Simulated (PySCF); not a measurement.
# How long does CAM-B3LYP take for C10H10Nd?

C10H10Nd has 21 atoms, and is taken here with a charge of +1 and with spin multiplicity 1. A run at the CAM-B3LYP level (223 basis functions) needed 36 s in PySCF, on 4 threads of an Arm Neoverse V1, building on an earlier run. Every run below took under a minute.

Neighbour distances: Nd–C 2.66 to 2.71 Å, C–C 1.42 to 1.43 Å, C–H 1.09 Å. Single points with forces, run with PySCF 2.14.0. Settings: Nd lcecp-1-SVP with ECP49, C def2-SVP, H def2-SVP (223 functions); density fitting; 3 f electrons in the core, outside the multiplicity; started from an earlier run. Each run used 4 threads of an Arm Neoverse V1.

| Method | Energy (hartree) | HOMO–LUMO gap (eV) | Wall time |
| --- | --- | --- | --- |
| BLYP | −420.34728 | 2.88 | 24 s |
| HF | −417.56852 | 9.33 | 14 s |
| CAM-B3LYP | −420.30300 | 6.87 | 36 s |
| TPSSh | −420.63687 | 3.91 | 44 s |

No ratio to BLYP is drawn for CAM-B3LYP or TPSSh, because of a start from an earlier run.

The CAM-B3LYP run was launched with `OMP_NUM_THREADS=4 python run.py`.

Times are wall-clock times, each measured once on a shared host, where other jobs can slow it. Results belong to these settings; their convergence is not shown here.
